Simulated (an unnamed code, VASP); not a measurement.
# How long does r²SCAN take for TlSbAs2?

The system is a crystal of composition TlSbAs2. A relaxation of cell and atoms at the r²SCAN+rVV10 level (8 atoms, 6×6×6 k mesh) needed 2.8 min in the unnamed code, on 4 threads of an Arm Neoverse V1.

Starting cell: 8 atoms, space group I-42d, edges of 8.172 Å, angles of 136.6°, 136.6° and 63.1°, 31.83 Å³ per atom. Relaxation of cell and atoms, computed with the unnamed code. Settings: plane waves to 500 eV with PAW; a 6×6×6 k mesh; no spin polarisation. r²SCAN+rVV10 took 2.8 min on 4 threads of an Arm Neoverse V1. Result: relaxed volume 31.78 Å³/atom, no gap.

The cell is the same as at the start above. Single point with forces and stress, run with VASP 6.6.1. Settings: plane waves to 500 eV with PAW (As, Sb, Tl_d); a 6×6×6 k mesh; no spin polarisation; PBEsol. Result: no gap, pressure 0.1 GPa, largest force 0.010 eV/Å.

The r²SCAN+rVV10 run was launched with `dft run input.yaml --threads 4 --pin off --max-ram 4608MiB --backend cpu --events-out ev --progress --plain --runs-dir out`.

Each time is the wall time of a single run on a host shared with other jobs, which makes it rough. The times of the unnamed code are those of a development build of December 2026. Results belong to these settings; their convergence is not shown here.
